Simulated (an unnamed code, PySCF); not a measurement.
# The cost of calculations on C4H7Cl2F

C4H7Cl2F (SMILES CC(Cl)(CF)CCl) has 14 atoms, and is taken here as neutral and with spin multiplicity 1. A run at the CCSD(T)/def2-SVP level (141 basis functions) took 24 s in the unnamed code, on 4 threads of an Arm Neoverse V1.

Neighbour distances: C–Cl 1.79 to 1.82 Å, C–F 1.36 Å, C–C 1.52 Å, C–H 1.10 Å. Single points, run with the unnamed code. Hardware for each run: 4 threads of an Arm Neoverse V1.

| Method | Basis | Energy (hartree) | Correlation energy (hartree) | Wall time | Notes |
| --- | --- | --- | --- | --- | --- |
| MP2 | def2-TZVPP (337 functions) | −1175.43224 | −1.32034 | 9.0 s | 15 frozen orbitals |
| CCSD(T) | def2-SVP (141 functions) | −1174.61889 | −1.11910 | 24 s | 15 frozen orbitals |

No cost ratio is given, since the runs differ in settings.

Another geometry was used too. Neighbour distances: C–Cl 1.78 to 1.80 Å, C–F 1.37 Å, C–C 1.52 to 1.53 Å, C–H 1.09 Å. TDDFT calculation with polarisability and fields on a grid, computed with PySCF 2.14.0 (with in-house routines). Settings: def2-SVPD (213 functions); density fitting; PBE0 (6 singlets and 2 triplets). Result: lowest singlet excitation 7.02 eV, HOMO–LUMO gap 8.50 eV.

Neighbour distances: C–Cl 1.78 to 1.80 Å, C–F 1.37 Å, C–C 1.52 to 1.53 Å, C–H 1.09 Å. Single point, run with the unnamed code. Settings: def2-SVP (141 functions); no search from other starts. r²SCAN-D4 took 2.0 s on 4 threads of an Arm Neoverse V1. Result: energy −1176.20926 hartree.

The CCSD(T)/def2-SVP run was launched with `dft run input.yaml --threads 4 --pin off --max-ram 7830MiB --events-out events.jsonl --progress --plain --runs-dir runs`.

Each time is the wall time of a single run on a shared host, where other jobs can slow it. The times of the unnamed code are those of a development build of December 2026. Unless noted, its times include a search for a lower state from other starts. Results belong to these settings; their convergence is not shown here.
